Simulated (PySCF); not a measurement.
# CH3F3GeO3 at 9 levels of theory: results, times and hardware

CH3F3GeO3 has 11 atoms, and is taken here as neutral and with spin multiplicity 1. A run at the CCSD(T)/def2-SVP level (145 basis functions) needed 4.2 min in PySCF, on 2 threads of an Intel Xeon 6975P-C (Granite Rapids).

Neighbour distances: Ge–O 1.76 Å, Ge–C 2.00 Å, C–F 1.34 Å, O–H 0.96 Å. Single points, computed with PySCF 2.14.0. Settings: density fitting. Each one ran with 2 threads of an Intel Xeon 6975P-C (Granite Rapids).

| Method | Basis | Energy (hartree) | Correlation energy (hartree) | HOMO–LUMO gap (eV) | Dipole (D) | Wall time | Notes |
| --- | --- | --- | --- | --- | --- | --- | --- |
| PBE-D4 | def2-TZVPP (307 functions) | −2641.60025 | – | 6.13 | 2.70 | 27 s |  |
| SVWN5 | def2-TZVPP (307 functions) | −2635.50704 | – | 6.11 | 2.79 | 19 s |  |
| r²SCAN-D4 | def2-TZVPP (307 functions) | −2642.21319 | – | 6.98 | 2.82 | 40 s |  |
| B3LYP-D4 | def2-TZVPP (307 functions) | −2642.51930 | – | 8.10 | 2.92 | 18 s |  |
| PBE0-D4 | def2-TZVPP (307 functions) | −2641.64552 | – | 8.73 | 2.90 | 18 s |  |
| ωB97M-V | def2-TZVPP (307 functions) | −2642.21239 | – | 12.71 | 2.96 | 88 s |  |
| PBE-QIDH | def2-TZVPP (307 functions) | −2641.24454 | – | – | – | 17 s | 16 frozen orbitals |
| MP2 | def2-TZVPP (307 functions) | −2640.10387 | −1.86804 | – | – | 6.0 s | 16 frozen orbitals |
| CCSD(T) | def2-SVP (145 functions) | −2638.76091 | −1.51040 | – | – | 4.2 min | 16 frozen orbitals |

On like hardware and at like settings, ωB97M-V/def2-TZVPP took about 3.3 times as long as PBE-D4/def2-TZVPP, PBE-QIDH/def2-TZVPP about 0.65 times and MP2/def2-TZVPP about 0.22 times. A ratio under one can come from fewer iterations or a quieter host. No ratio to PBE-D4/def2-TZVPP is drawn for CCSD(T)/def2-SVP, since the runs differ in settings.

The CCSD(T)/def2-SVP run was launched with `python input.py`.

Times are wall-clock times, each measured once on a host shared with other jobs, which makes it rough. Results belong to these settings; their convergence is not shown here.
